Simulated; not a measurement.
# Timings for CH2F2SSi: LDA, CCSD(T) and more

CH2F2SSi (SMILES FC1S[SiH]1F) has 7 atoms, and is taken here as neutral and with spin multiplicity 1. A run at the CCSD(T)/def2-TZVPP level (205 basis functions) needed 2.1 min, on 2 threads of an Arm Neoverse V1. Every run below took under five minutes.

Neighbour distances include: Si–S 2.07 Å, Si–F 1.59 Å, C–S 1.87 Å, Si–C 1.84 Å. Single points, run with an electronic-structure code. Each one ran with 2 threads of an Arm Neoverse V1.

| Method | Basis | Energy (hartree) | Correlation energy (hartree) | HOMO–LUMO gap (eV) | Dipole (D) | Wall time | Notes |
| --- | --- | --- | --- | --- | --- | --- | --- |
| LDA | def2-TZVPP (205 functions) | −922.71963 | – | 5.26 | – | 1.6 s |  |
| revPBE-D4 | def2-TZVPP (205 functions) | −926.66690 | – | 5.38 | – | 2.8 s |  |
| B97M-V | def2-TZVPP (205 functions) | −926.61636 | – | 5.95 | – | 13 s |  |
| r²SCAN-D4 | def2-TZVPP (205 functions) | −926.70839 | – | 5.89 | 0.89 | 7.0 s | also forces |
| BHLYP-D4 | def2-TZVPP (205 functions) | −926.76731 | – | 9.67 | – | 4.4 s |  |
| HSE06-D4 | def2-TZVPP (205 functions) | −926.34671 | – | 6.79 | – | 4.5 s |  |
| PBE0-D4 | def2-TZVPP (205 functions) | −926.37076 | – | 7.57 | – | 4.0 s |  |
| B2PLYP | def2-TZVPP (205 functions) | −926.47567 | – | – | – | 7.0 s | 13 frozen orbitals |
| MP2 | def2-QZVPP (371 functions) | −925.60870 | −1.02950 | – | – | 23 s | 13 frozen orbitals |
| RPA@PBE | def2-TZVPP (205 functions) | −925.96347 | −1.48441 | – | – | 6.5 s | 13 frozen orbitals |
| CCSD(T) | def2-TZVPP (205 functions) | −925.55721 | −1.00911 | – | – | 2.1 min | 13 frozen orbitals |

At the same numerical settings on the same kind of machine, B2PLYP/def2-TZVPP took about 4.2 times as long as LDA/def2-TZVPP, RPA@PBE/def2-TZVPP about 3.9 times and CCSD(T)/def2-TZVPP about 78 times. No ratio to LDA/def2-TZVPP is drawn for r²SCAN-D4/def2-TZVPP or MP2/def2-QZVPP, since the runs differ in settings.

The CCSD(T)/def2-TZVPP run was launched with `dft run in.yaml --threads 2 --pin off --events-out ev --progress --plain --max-ram 4352MiB`.

Times are wall-clock times, each measured once on a host shared with other jobs, which makes it rough. The program was a development build of December 2026, and later builds may differ in speed. Unless noted, its times include a search for a lower state from other starts. Results belong to these settings; their convergence is not shown here.
